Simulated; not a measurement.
# Cu2Al: results and run times by method

Cu2Al has 3 atoms, and is taken here as neutral and with spin multiplicity 2. A run at the PBE0-D4/def2-TZVP level (127 basis functions) finished in 88 s, on 2 threads of an Arm Neoverse V2.

Neighbour distances: Cu–Al 2.30 Å. Single points, run with an electronic-structure code. Settings: def2-TZVP (127 functions); unrestricted. Hardware for each run: 2 threads of an Arm Neoverse V2.

| Method | Energy (hartree) | Wall time | Notes |
| --- | --- | --- | --- |
| PBE-D4 | −3522.85868 | 8.5 s | no search from other starts; started from an earlier run |
| revPBE-D4 | −3523.23204 | 9.0 s | no search from other starts; started from an earlier run |
| r²SCAN-D4 | −3523.40536 | 26 s | no search from other starts; started from an earlier run |
| HF | −3519.75026 | 8.0 s | no search from other starts; started from an earlier run |
| PBE0-D4 | −3522.85222 | 88 s |  |
| r²SCAN0-D4 | −3523.28346 | 48 s | no search from other starts; started from an earlier run |
| r²SCANh-D4 | −3523.35380 | 76 s | no search from other starts; started from an earlier run |

No ratio to PBE-D4 is drawn for the higher levels, because of different settings or a start from an earlier run.

The PBE0-D4 run was launched with `dft run in.yaml --threads 2 --pin off --events-out ev --progress --plain --max-ram 4352MiB`.

Times are wall-clock times, each measured once on a shared host, where other jobs can slow it. The program was a development build of December 2026, and later builds may differ in speed. Unless noted, its times include a search for a lower state from other starts. The results hold for the settings shown, and need not be converged.
